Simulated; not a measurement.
# How long does B3LYP take for Mg6S5F2?

Mg6S5F2 has 13 atoms, and is taken here with a charge of +1 and with spin multiplicity 2. A run at the B3LYP-D4/def2-SVP level (226 basis functions) finished in 64 s, on 4 threads of an Arm Neoverse V1, building on an earlier run. Every run below took under five minutes.

Neighbour distances: Mg–S 2.44 to 2.64 Å, Mg–Mg 2.99 to 3.27 Å, Mg–F 1.99 to 2.08 Å. Single points, run with an electronic-structure code. Settings: def2-SVP (226 functions); unrestricted; no search from other starts. Each one ran with 4 threads of an Arm Neoverse V1.

| Method | Energy (hartree) | Wall time | Notes |
| --- | --- | --- | --- |
| PBE-D4 | −3388.70861 | 62 s | started from an earlier run |
| B3LYP-D4 | −3390.68546 | 64 s | started from an earlier run |
| PBE0-D4 | −3388.98038 | 70 s |  |

No ratio to PBE-D4 is drawn for B3LYP-D4 or PBE0-D4, because of different settings or a start from an earlier run.

The B3LYP-D4 run was launched with `dft run in.yaml --threads 4 --pin off --events-out ev --progress --plain --max-ram 6963MiB`.

Times are wall-clock times, each measured once on a shared host, where other jobs can slow it. The times of the program are those of a development build of December 2026. Results belong to these settings; their convergence is not shown here.
